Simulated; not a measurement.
# NiS at 2 levels of theory: results, times and hardware

The system is a crystal of composition NiS. A relaxation of cell and atoms at the r²SCAN level (6 atoms, 12×12×12 k mesh) needed 7.3 min, on 2 threads of an Arm Neoverse V2.

Starting cell: 6 atoms, space group R3m, edges of 5.652 Å, angles of 116.6°, 14.02 Å³ per atom. Relaxations of cell and atoms, computed with an electronic-structure code. Settings: no spin polarisation.
- PBE (plane waves to 420 eV with PAW; 10×10×10 mesh): 2.8 min on 2 threads of an Arm Neoverse V1; relaxed volume 13.86 Å³/atom, no gap
- r²SCAN (plane waves to 500 eV with PAW; 12×12×12 mesh): 7.3 min on 2 threads of an Arm Neoverse V2; relaxed volume 13.61 Å³/atom, no gap

No ratio is drawn from the two times, since the runs differ in hardware and settings.

The r²SCAN run was launched with `dft run input.yaml --threads 2 --pin off --max-ram 5120MiB --backend cpu --events-out ev --progress --plain --runs-dir out`.

Times are wall-clock times, each measured once on a shared host, where other jobs can slow it. The times of the program are those of a development build of December 2026. The results hold for the settings shown, and need not be converged.
